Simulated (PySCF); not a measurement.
The cost of calculations on C4H9O

C4H9O (SMILES C[CH]OCC) has 14 atoms, and is taken here as neutral and with spin multiplicity 2. A run at the PBE0-D3(BJ)/def2-TZVP level (209 basis functions) needed 17 s in PySCF, on 1 thread of an Arm Neoverse V1. Every run below took under a minute.

Neighbour distances: C–O 1.35 to 1.41 Å, C–C 1.48 to 1.51 Å, C–H 1.10 to 1.11 Å. Single points, run with PySCF 2.14.0 (with in-house routines). Settings: def2-TZVP (209 functions); unrestricted; density fitting. Each one ran with 1 thread of an Arm Neoverse V1.

Method            Energy (hartree)  Dipole (D)  Wall time
BLYP-D3(BJ)       −233.00295        1.03        23 s
PBE-D3(BJ)        −232.79417        0.99        22 s
CAM-B3LYP-D3(BJ)  −232.97989        1.09        21 s
PBE0-D3(BJ)       −232.82048        1.04        17 s

At the same numerical settings on the same kind of machine, PBE0-D3(BJ) took about 0.81 times as long as PBE-D3(BJ). A ratio under one can come from fewer iterations or a quieter host.

Times are wall-clock times, each measured once on a shared host, where other jobs can slow it. Results belong to these settings; their convergence is not shown here.
